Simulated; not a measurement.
# LaIr: results and run times by method

The system is a crystal of composition LaIr. A run at the r²SCAN level (2 atoms, 10×10×10 k mesh) needed 5.4 s, on 2 threads of an Arm Neoverse V1. Every run below took under ten seconds.

Cell: 2 atoms, space group Pm-3m, edges of 3.596 Å, angles of 90°, 23.25 Å³ per atom. Single points with forces, stress and populations, run with an electronic-structure code. Settings: a 10×10×10 k mesh; no spin polarisation. Hardware for each run: 2 threads of an Arm Neoverse V1.

| Method | Basis | Gap (eV) | Pressure (GPa) | Wall time | Notes |
| --- | --- | --- | --- | --- | --- |
| LDA | PAW, 420 eV | none | −7.5 | 2.1 s |  |
| PBEsol | PAW, 420 eV | none | −4.9 | 2.1 s |  |
| r²SCAN | PAW, 500 eV | none | −1.1 | 5.4 s | also fields on a grid |

No ratio to LDA is drawn for r²SCAN, since the runs differ in settings.

The r²SCAN run was launched with `dft run input.yaml --threads 2 --pin off --max-ram 2662MiB --backend cpu --events-out ev --progress --plain --runs-dir out`.

Times are wall-clock times, each measured once on a shared host, where other jobs can slow it. The times of the program are those of a development build of December 2026. Results belong to these settings; their convergence is not shown here.
